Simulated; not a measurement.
SnSiH2Br: results and run times by method

SnSiH2Br (SMILES [H].[SiH][Sn][Br]) has 5 atoms, and is taken here as neutral and with spin multiplicity 2. A run at the r²SCAN-D4/def2-SVP level (86 basis functions) took 13 s, on 1 thread of an Intel Xeon at 2.5 GHz (Skylake/Cascade Lake). Every run below took under a minute.

Neighbour distances: Sn–Br 2.57 Å, Sn–Si 2.61 Å, Si–H 1.49 Å. No bond of normal length joins SnSiHBr and H, which come within 2.07 Å. Single points, run with an electronic-structure code. Settings: unrestricted. Hardware for each run: 1 thread of an Intel Xeon at 2.5 GHz (Skylake/Cascade Lake).

Method     Basis                    Energy (hartree)  Wall time  Notes
r²SCAN-D4  def2-SVP (86 functions)  −3078.76616       13 s       no search from other starts; core potential
HF         STO-3G (56 functions)    −8794.63490       17 s

No cost ratio is given, since the runs differ in settings. A busy host probably lengthened the run of HF/STO-3G.

The r²SCAN-D4/def2-SVP run was launched with:
    dft run input.yaml --threads 1 --pin off --max-ram 2610MiB --events-out events.jsonl --progress --plain --runs-dir runs

Each time is the wall time of a single run on a host shared with other jobs, which makes it rough. The program was a development build of December 2026, and later builds may differ in speed. Unless noted, its times include a search for a lower state from other starts. Results belong to these settings; their convergence is not shown here.
